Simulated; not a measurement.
Timings for C2HFZn: HF and r²SCAN

C2HFZn has 5 atoms, and is taken here as neutral and with spin multiplicity 1. A run at the r²SCAN-D4/def2-SVP level (78 basis functions) needed 2.2 s, on 1 thread of an Arm Neoverse V2. Every run below took under ten seconds.

Neighbour distances: Zn–C 1.95 Å, C–F 1.40 Å, C–C 1.31 Å, C–H 1.08 Å. Single points, computed with an electronic-structure code. Each one ran with 1 thread of an Arm Neoverse V2.

Method     Basis                    Energy (hartree)  Wall time  Notes
r²SCAN-D4  def2-SVP (78 functions)  −1955.40000       2.2 s      no search from other starts
HF         STO-3G (34 functions)    −1930.53882       1.1 s

No cost ratio is given, since the runs differ in settings.

The r²SCAN-D4/def2-SVP run was launched with:
    dft run input.yaml --threads 1 --pin off --max-ram 2610MiB --events-out events.jsonl --progress --plain --runs-dir runs

Times are wall-clock times, each measured once on a host shared with other jobs, which makes it rough. The program was a development build of December 2026, and later builds may differ in speed. Unless noted, its times include a search for a lower state from other starts. The results hold for the settings shown, and need not be converged.
